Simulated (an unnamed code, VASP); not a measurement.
What r²SCAN cost for AgHgF3

The system is a crystal of composition AgHgF3. A relaxation of cell and atoms at the r²SCAN+rVV10 level (10 atoms, 6×6×6 k mesh) finished in 3.8 min in the unnamed code, on 4 threads of an Arm Neoverse V1.

Starting cell: 10 atoms, space group R-3, edges of 6.152 Å, angles of 59.1°, 16.12 Å³ per atom. Relaxation of cell and atoms, run with the unnamed code. Settings: plane waves to 500 eV with PAW; a 6×6×6 k mesh; no spin polarisation. r²SCAN+rVV10 took 3.8 min on 4 threads of an Arm Neoverse V1. Result: relaxed volume 14.60 Å³/atom, gap 0.17 eV.

The cell is the same as at the start above. Single point with forces and stress, run with VASP 6.6.1. Settings: plane waves to 600 eV with PAW (Ag, F, Hg); a 4×4×4 k mesh; no spin polarisation; PBEsol with 1 MPI rank on an AMD EPYC (Zen 5). Result: no gap, pressure 0.2 GPa, largest force 0.085 eV/Å.

The r²SCAN+rVV10 run was launched with:
    dft run input.yaml --threads 4 --pin off --max-ram 4608MiB --backend cpu --events-out ev --progress --plain --runs-dir out

Times are wall-clock times, each measured once on a shared host, where other jobs can slow it. The times of the unnamed code are those of a development build of December 2026. Gaps are read on the k mesh, which can miss the band edges. Results belong to these settings; their convergence is not shown here.
